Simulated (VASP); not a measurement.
# Timings for CmTe2: PBE and r²SCAN

The system is a crystal of composition CmTe2. A run at the r²SCAN level (3 atoms, 8×8×8 k mesh) took 32 min in VASP, with 1 MPI rank on an Intel Xeon.

Cell: 3 atoms, space group Fm-3m, edges of 5.277 Å, angles of 60°, 34.64 Å³ per atom. Single points, run with VASP 6.6.1. Settings: an 8×8×8 k mesh. Hardware for each run: 1 MPI rank on an Intel Xeon.

| Method | Basis | Gap (eV) | Pressure (GPa) | Net moment (μB) | Wall time | Notes |
| --- | --- | --- | --- | --- | --- | --- |
| PBE | PAW (Cm, Te), 500 eV | none | −4.3 | – | 2.0 min | no spin polarisation; also fields on a grid |
| r²SCAN | PAW (Cm, Te), 800 eV | none | −0.8 | 0.21 | 32 min | spin-polarised; also populations |

No ratio is drawn from the two times, since the runs differ in settings. The time of r²SCAN includes a first step with PBE, which took 18 min.

Each step of the r²SCAN run was launched with `mpirun -np 1 vasp_std > vasp.out`.

Each time is the wall time of a single run on a host shared with other jobs, which makes it rough. Some runs may not have reached the lowest state. The results hold for the settings shown, and need not be converged.
